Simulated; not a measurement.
# How long does HSE06 take for Zr7O14?

The system is a slab of composition Zr7O14. A run at the HSE06 level (21 atoms, 6×4×1 k mesh) finished in 5.4 min, on 8 threads of an AMD EPYC (Zen 3).

Cell: 21 atoms, edges of 3.617, 5.116 and 24.852 Å, angles of 90°. Single points with fields on a grid, computed with an electronic-structure code. Settings: plane waves to 420 eV with PAW (an earlier set); no spin polarisation. Hardware for each run: 8 threads of an AMD EPYC (Zen 3).
- PBE (12×8×1 mesh; also forces): 94 s; gap 2.89 eV
- HSE06 (6×4×1 mesh): 5.4 min; gap 4.38 eV

No cost ratio is given, since the runs differ in settings.

Another structure of this composition, at the start: 21 atoms, edges of 3.591, 5.079 and 24.774 Å, angles of 90°. Relaxation of the atoms, run with an electronic-structure code. Further output: fields on a grid. Settings: plane waves to 500 eV with PAW (an earlier set); a 10×6×1 k mesh; no spin polarisation. r²SCAN+rVV10 took 5.0 min on 4 threads of an Arm Neoverse V2. Result: gap 3.35 eV.

The HSE06 run was launched with `dft run input.yaml --threads 8 --pin off --max-ram 22528MiB --backend cpu --events-out ev --progress --plain --runs-dir out`.

Times are wall-clock times, each measured once on a host shared with other jobs, which makes it rough. The program was a development build of December 2026, and later builds may differ in speed. Gaps lie between the cell's highest filled and lowest empty level on the k mesh. Results belong to these settings; their convergence is not shown here.
